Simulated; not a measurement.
# The cost of calculations on C9H27ClSi4

C9H27ClSi4 (SMILES C[Si](C)(C)[Si](Cl)([Si](C)(C)C)[Si](C)(C)C) has 41 atoms, and is taken here as neutral and with spin multiplicity 1. A geometry optimisation at the B3LYP/def2-SVP level (351 basis functions) finished in 2.5 min, on 12 threads of an Intel Xeon 6975P-C (Granite Rapids). Every run below took under ten minutes.

Neighbour distances at the start: Si–Cl 2.09 Å, Si–Si 2.24 Å, Si–C 1.87 Å, C–H 1.11 Å. Geometry optimisations, computed with an electronic-structure code. Settings: def2-SVP (351 functions).
- PBE: 2.7 min on 12 threads of an Arm Neoverse N1; energy −1975.47023 hartree, dipole 2.15 D
- r²SCAN: 78 s on 12 threads of an Intel Xeon 6975P-C (Granite Rapids); energy −1976.43672 hartree, dipole 2.25 D
- HF: 4.2 min on 12 threads of an Arm Neoverse N1; energy −1971.16475 hartree, dipole 2.47 D
- B3LYP: 2.5 min on 12 threads of an Intel Xeon 6975P-C (Granite Rapids); energy −1976.88212 hartree, dipole 2.21 D
- PBE0-D4: 5.1 min on 12 threads of an Arm Neoverse N1; energy −1975.76789 hartree, dipole 2.23 D

No ratio to PBE is drawn for r²SCAN, B3LYP or PBE0-D4, because of different hardware or possibly different numbers of steps.

The B3LYP run was launched with `dft run input.yaml --threads 12 --pin off --max-ram 16384MiB --backend cpu --events-out ev --progress --plain --runs-dir out`.

Each time is the wall time of a single run on a host shared with other jobs, which makes it rough. The program was a development build of December 2026, and later builds may differ in speed. Unless noted, its times include a search for a lower state from other starts. The results hold for the settings shown, and need not be converged.
